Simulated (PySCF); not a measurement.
How long does B3LYP take for BAsH4F2?

BAsH4F2 has 8 atoms, and is taken here as neutral and with spin multiplicity 1. An NMR calculation at the B3LYP/pcSseg-2 level (227 basis functions) finished in 20 s in PySCF, on 1 thread of an Arm Neoverse V2.

Neighbour distances: B–F 1.31 to 1.32 Å, As–H 1.52 Å, B–H 1.20 Å. No bond of normal length joins BHF2 and AsH3, which come within 3.22 Å. NMR calculations, computed with PySCF 2.14.0 (with in-house routines). Settings: pcSseg-2 (227 functions); density fitting. Each one ran with 1 thread of an Arm Neoverse V2.

Method    Mean H shielding (ppm)  HOMO–LUMO gap (eV)  Wall time
KT2       28.16                   5.76                23 s
PBE       28.12                   5.71                22 s
B3LYP     28.36                   7.37                20 s
PBE0      28.17                   7.84                19 s
mPW1PW91  28.22                   7.86                18 s

On like hardware and at like settings, B3LYP took about 0.89 times as long as PBE. A ratio under one can come from fewer iterations or a quieter host. No ratio to PBE is drawn for PBE0 or mPW1PW91, because of possibly different loads on the hosts.

Each time is the wall time of a single run on a shared host, where other jobs can slow it. The results hold for the settings shown, and need not be converged.
